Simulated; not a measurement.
AlSnSi2H6 at 2 levels of theory: results, times and hardware

AlSnSi2H6 has 10 atoms, and is taken here with a charge of +1 and with spin multiplicity 1. A run at the r²SCAN-D4/def2-SVP level (110 basis functions) finished in 1.8 s, on 2 threads of an Intel Xeon 6975P-C (Granite Rapids).

Neighbour distances include: Sn–Si 2.91 to 2.94 Å, Al–Sn 2.90 Å, Si–Si 2.41 Å, Si–H 1.50 Å. No bond of normal length joins AlSnSi2H5 and H, which come within 2.04 Å. Single points, run with an electronic-structure code. Hardware for each run: 2 threads of an Intel Xeon 6975P-C (Granite Rapids).

Method     Basis                     Energy (hartree)  HOMO–LUMO gap (eV)  Wall time  Notes
r²SCAN-D4  def2-SVP (110 functions)  −1038.62489       0.47                1.8 s      no search from other starts; core potential
HF         STO-3G (60 functions)     −6776.56091       –                   0.71 s

No ratio is drawn from the two times, since the runs differ in settings.

The r²SCAN-D4/def2-SVP run was launched with:
    dft run input.yaml --threads 2 --pin off --max-ram 4350MiB --events-out events.jsonl --progress --plain --runs-dir runs

Times are wall-clock times, each measured once on a host shared with other jobs, which makes it rough. The program was a development build of December 2026, and later builds may differ in speed. Unless noted, its times include a search for a lower state from other starts. The results hold for the settings shown, and need not be converged.
